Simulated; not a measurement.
# IrHgO3 at 2 levels of theory: results, times and hardware

The system is a crystal of composition IrHgO3. A run at the r²SCAN level (5 atoms, 8×8×8 k mesh) took 50 s, on 1 thread of an Arm Neoverse V1. Every run below took under five minutes.

Cell: 5 atoms, space group Amm2, edges of 3.817, 4.050 and 4.050 Å, angles of 96.9°, 90° and 90°, 12.43 Å³ per atom. Single points with forces and stress, run with an electronic-structure code. Settings: an 8×8×8 k mesh; no spin polarisation. Each run used 1 thread of an Arm Neoverse V1.

| Method | Basis | Gap (eV) | Pressure (GPa) | Largest force (eV/Å) | Wall time | Notes |
| --- | --- | --- | --- | --- | --- | --- |
| PBE | PAW, 420 eV | none | 0.0 | 0.002 | 2.1 min | also bands on a path, DOS, Bader charges, populations and fields on a grid |
| r²SCAN | PAW, 500 eV | none | −6.1 | 0.375 | 50 s |  |

No ratio is drawn from the two times, since the runs differ in settings.

The r²SCAN run was launched with `dft run input.yaml --threads 1 --pin off --max-ram 2560MiB --backend cpu --events-out ev --progress --plain --runs-dir out`.

Each time is the wall time of a single run on a shared host, where other jobs can slow it. The program was a development build of December 2026, and later builds may differ in speed. The results hold for the settings shown, and need not be converged.
